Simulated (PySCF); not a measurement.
Timings for CBrF3: PBE and PBE0

CBrF3 (SMILES F[C](F)F.[Br-]) has 5 atoms, and is taken here with a charge of −1 and with spin multiplicity 2. A run at the PBE0-D3(BJ)/ma-def2-TZVP level (192 basis functions) needed 13 s in PySCF, on 1 thread of an Arm Neoverse V1. Every run below took under a minute.

Neighbour distances: C–F 1.34 Å. No bond of normal length joins CF3 and Br, which come within 2.74 Å. Single points, run with PySCF 2.14.0 (with in-house routines). Settings: ma-def2-TZVP (192 functions); unrestricted; density fitting. Each run used 1 thread of an Arm Neoverse V1.

Method       Energy (hartree)  Wall time
PBE-D3(BJ)   −2911.27316       17 s
PBE0-D3(BJ)  −2911.35299       13 s

At the same numerical settings on the same kind of machine, PBE0-D3(BJ) took about 0.77 times as long as PBE-D3(BJ). A ratio under one can come from fewer iterations or a quieter host. The highest filled level lies above zero in at least one run, where the extra charge is then held only by the finite basis.

Times are wall-clock times, each measured once on a host shared with other jobs, which makes it rough. The results hold for the settings shown, and need not be converged.
